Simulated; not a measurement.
# In15AlP16: results and run times by method

The system is a supercell of composition In15AlP16 with a charge of +1 per cell. A run at the HSE06 level (32 atoms, 1×1×1 shifted k mesh) took 3.2 min, on 8 threads of an Arm Neoverse V2, building on an earlier run. Every run below took under five minutes.

Cell: 32 atoms, edges of 10.233 Å, angles of 109.5°, 25.78 Å³ per atom. Single points with forces, run with an electronic-structure code. Settings: a 1×1×1 shifted k mesh; spin-polarised; total moment held. Each one ran with 8 threads of an Arm Neoverse V2.

| Method | Basis | Gap (eV) | Largest force (eV/Å) | Net moment (μB) | Wall time | Notes |
| --- | --- | --- | --- | --- | --- | --- |
| PBE | PAW (an earlier set), 550 eV | 0.02 | 0.023 | 1.00 | 17 s |  |
| r²SCAN | PAW (an earlier set), 500 eV | 0.04 | 0.052 | 1.00 | 25 s |  |
| HSE06 | PAW (an earlier set), 420 eV | – | 0.091 | – | 3.2 min | started from an earlier run; also populations, field gradients and analysis of states |

No ratio to PBE is drawn for r²SCAN or HSE06, since the runs differ in settings. At one k point in this cell, the results of HSE06 may be off.

The HSE06 run was launched with `dft run input.yaml --threads 8 --pin off --max-ram 19783MiB --backend cpu --events-out ev --progress --plain --runs-dir out`.

Times are wall-clock times, each measured once on a host shared with other jobs, which makes it rough. The program was a development build of December 2026, and later builds may differ in speed. With spin, its times can include a search for a lower state. Gaps lie between the cell's highest filled and lowest empty level on the k mesh. The 1×1×1 mesh is coarse, and a denser one would cost more. Results belong to these settings; their convergence is not shown here.
